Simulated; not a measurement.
# What r²SCAN and CCSD(T) cost for C6H6ClNSi

C6H6ClNSi (SMILES N#CC1C=C[SiH](Cl)C=C1) has 15 atoms, and is taken here as neutral and with spin multiplicity 1. A run at the CCSD(T)/def2-SVP level (164 basis functions) took 44 s, on 4 threads of an Arm Neoverse V2.

Neighbour distances include: Si–Cl 2.08 Å, Si–C 1.85 Å, C–N 1.16 Å, C–C 1.34 to 1.51 Å. Single points, run with an electronic-structure code. Hardware for each run: 4 threads of an Arm Neoverse V2.

| Method | Basis | Energy (hartree) | Correlation energy (hartree) | Wall time | Notes |
| --- | --- | --- | --- | --- | --- |
| MP2 | def2-TZVPP (385 functions) | −1035.15676 | −1.42338 | 13 s | 17 frozen orbitals |
| CCSD(T) | def2-SVP (164 functions) | −1034.41319 | −1.26103 | 44 s | 17 frozen orbitals |

No cost ratio is given, since the runs differ in settings.

Another geometry was used too. Neighbour distances include: Si–Cl 2.02 Å, Si–C 1.88 Å, C–N 1.14 Å, C–C 1.33 to 1.51 Å. Single point, computed with an electronic-structure code. Settings: def2-SVP (164 functions); no search from other starts. r²SCAN-D4 took 2.1 s on 4 threads of an Arm Neoverse V2. Result: energy −1036.02213 hartree.

The CCSD(T)/def2-SVP run was launched with `dft run input.yaml --threads 4 --pin off --max-ram 7830MiB --events-out events.jsonl --progress --plain --runs-dir runs`.

Times are wall-clock times, each measured once on a host shared with other jobs, which makes it rough. The times of the program are those of a development build of December 2026. Unless noted, its times include a search for a lower state from other starts. The results hold for the settings shown, and need not be converged.
